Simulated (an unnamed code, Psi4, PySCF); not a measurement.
CF2 at 21 levels of theory: results, times and hardware

CF2 has 3 atoms, and is taken here as neutral and with spin multiplicity 1. A run at the CCSDT(Q)/cc-pVTZ level (90 basis functions) finished in 16 s in the unnamed code, on one NVIDIA H100 GPU and 2 threads of an AMD EPYC 7R13 (Zen 3).

Neighbour distances: C–F 1.30 Å. Single points, computed with the unnamed code.

Method     Basis                       Energy (hartree)  Correlation energy (hartree)  HOMO–LUMO gap (eV)  Wall time  Hardware                                            Notes
BLYP-D4    def2-TZVPP (93 functions)   −237.79077        –                             –                   0.35 s     4 threads, Arm Neoverse V1
PBE-D4     def2-TZVPP (93 functions)   −237.57570        –                             –                   0.30 s     4 threads, Arm Neoverse V1
B97M-V     def2-TZVPP (93 functions)   −237.73568        –                             –                   1.0 s      4 threads, Arm Neoverse V1
r²SCAN-D4  def2-TZVPP (93 functions)   −237.70130        –                             –                   0.80 s     4 threads, Arm Neoverse V1
HF         def2-TZVPP (93 functions)   −236.76901        –                             –                   2.1 s      1 thread, AMD EPYC 7R13 (Zen 3)                     unrestricted
B3LYP-D4   def2-TZVPP (93 functions)   −237.80793        –                             –                   0.35 s     4 threads, Arm Neoverse V1
PBE0-D4    def2-TZVPP (93 functions)   −237.56984        –                             6.53                0.35 s     4 threads, Arm Neoverse V1
ωB97M-V    def2-TZVPP (93 functions)   −237.75391        –                             –                   1.0 s      4 threads, Arm Neoverse V1
B2PLYP     def2-TZVPP (93 functions)   −237.67090        –                             –                   0.55 s     4 threads, Arm Neoverse V1                          3 frozen orbitals
MP2        def2-QZVPP (171 functions)  −237.46520        −0.68640                      –                   1.2 s      4 threads, Arm Neoverse V1                          3 frozen orbitals
RPA@PBE    def2-TZVPP (93 functions)   −237.68883        −0.96370                      –                   0.55 s     4 threads, Arm Neoverse V1                          3 frozen orbitals
CCSD(T)    def2-TZVPP (93 functions)   −237.42870        −0.66023                      –                   0.95 s     4 threads, Arm Neoverse V1                          3 frozen orbitals
CCSD(T)    def2-QZVPP (171 functions)  −237.49421        −0.71541                      –                   15 s       1 thread, Arm Neoverse V1                           3 frozen orbitals
CCSDT(Q)   cc-pVTZ (90 functions)      −237.42050        −0.66543                      –                   16 s       1 × NVIDIA H100 + 2 threads, AMD EPYC 7R13 (Zen 3)  3 frozen orbitals
full CI    STO-3G (15 functions)       −233.51465        –                             –                   0.81 s     1 thread, Arm Neoverse V1                           3 frozen orbitals; also forces

With matching settings and hardware, ωB97M-V/def2-TZVPP took about as long as B97M-V/def2-TZVPP. No ratio to B97M-V/def2-TZVPP is drawn for the other higher levels, because of different hardware or settings or a very short run. MP2/def2-QZVPP gives 96 % of the correlation energy of CCSD(T)/def2-QZVPP.

Neighbour distances: C–F 1.30 Å. Single points, computed with Psi4 1.11. Settings: def2-TZVPP (93 functions).

Method      Energy (hartree)  Correlation energy (hartree)  HOMO–LUMO gap (eV)  Dipole (D)  Notes
PBE         −237.57493        –                             3.63                0.82
r²SCAN      −237.70113        –                             4.27                0.77
HF          −236.76847        –                             15.28               0.37        also forces
ωB97M-V     −237.75392        –                             11.52               0.65
DSD-PBEP86  −237.48355        –                             –                   –           3 frozen orbitals; density fitting for correlation
MP2         −237.39752        −0.62905                      –                   –           3 frozen orbitals
MP3         −237.39729        −0.62882                      –                   –           3 frozen orbitals
CCSD(T)     −237.42870        −0.66023                      –                   –           3 frozen orbitals

No ratio to PBE is drawn for the higher levels, because of different hardware or settings or possibly different loads on the hosts. MP2 gives 95 % of the correlation energy of CCSD(T). A busy host probably lengthened the run of CCSD(T).

The starting geometry is the same as just above. Geometry optimisations, computed with the unnamed code. Settings: def2-TZVPP (93 functions). Hardware for each run: 2 threads of an Arm Neoverse V1.

Method     Energy (hartree)  Dipole (D)  Wall time  Notes
PBE-D4     −237.57652        0.71        3.9 s
r²SCAN-D4  −237.70150        0.70        6.1 s
B3LYP-D4   −237.80803        0.63        3.7 s
B2PLYP     −237.67097        –           12 s       3 frozen orbitals

No ratio to PBE-D4 is drawn for r²SCAN-D4, B3LYP-D4 or B2PLYP, because of possibly different numbers of steps.

Another geometry was used too. Neighbour distances: C–F 1.32 Å. Single points, computed with PySCF 2.14.0.

Method   Basis                        Energy (hartree)  Correlation energy (hartree)  HOMO–LUMO gap (eV)  Dipole (D)  Notes
PBE      def2-TZVPPD (117 functions)  −237.56494        –                             2.91                0.97
r²SCAN   def2-TZVPPD (117 functions)  −237.68811        –                             3.52                0.96
B3LYP    def2-TZVPPD (117 functions)  −237.79425        –                             5.24                0.86
B2PLYP   def2-TZVPPD (117 functions)  −237.65946        –                             –                   –           3 frozen orbitals
MP2      STO-6G (15 functions)        −235.69356        −0.09158                      –                   –           3 frozen orbitals
CISD     STO-6G (15 functions)        −235.71139        −0.10941                      –                   –           3 frozen orbitals
CCSD(T)  def2-TZVPPD (117 functions)  −237.42012        −0.67031                      –                   –           3 frozen orbitals
CCSDTQ   STO-6G (15 functions)        −235.72396        −0.12198                      –                   –           3 frozen orbitals

The CCSDT(Q)/cc-pVTZ run was launched with:
    dft run in.yaml --threads 2 --pin off --events-out ev --progress --plain --max-ram 24576MiB --backend cuda --devices 0, --max-vram 18GiB

Times are wall-clock times, each measured once on a shared host, where other jobs can slow it. Other jobs may have used the GPU too. The times of the unnamed code are those of a development build of December 2026. Unless noted, its times include a search for a lower state from other starts. The results hold for the settings shown, and need not be converged.
